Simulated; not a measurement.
# How long does r²SCAN take for Rb2RhO3?

The system is a crystal of composition Rb2RhO3. A run at the r²SCAN level (6 atoms, 12×12×4 k mesh) needed 81 s, on 1 thread of an Intel Xeon Platinum 8488C (Sapphire Rapids). Every run below took under five minutes.

Cell: 6 atoms, space group P-3m1, edges of 3.336, 3.336 and 10.087 Å, angles of 90°, 90° and 120°, 16.20 Å³ per atom. Single points with forces, stress and populations, run with an electronic-structure code. Settings: a 12×12×4 k mesh; spin-polarised. Each one ran with 1 thread of an Intel Xeon Platinum 8488C (Sapphire Rapids).
- PBE (plane waves to 420 eV with PAW; started from an earlier run; also bands on a path, DOS and Bader charges): 94 s; no gap, pressure 0.0 GPa, largest force 0.004 eV/Å, net moment 0.74 μB
- r²SCAN (plane waves to 500 eV with PAW): 81 s; no gap, pressure −2.9 GPa, largest force 0.195 eV/Å, net moment 0.77 μB

No cost ratio is given, since the runs differ in settings.

The r²SCAN run was launched with `dft run input.yaml --threads 1 --pin off --max-ram 2560MiB --backend cpu --events-out ev --progress --plain --runs-dir out`.

Times are wall-clock times, each measured once on a shared host, where other jobs can slow it. The times of the program are those of a development build of December 2026. With spin, its times can include a search for a lower state. Some runs may not have reached the lowest state. The results hold for the settings shown, and need not be converged.
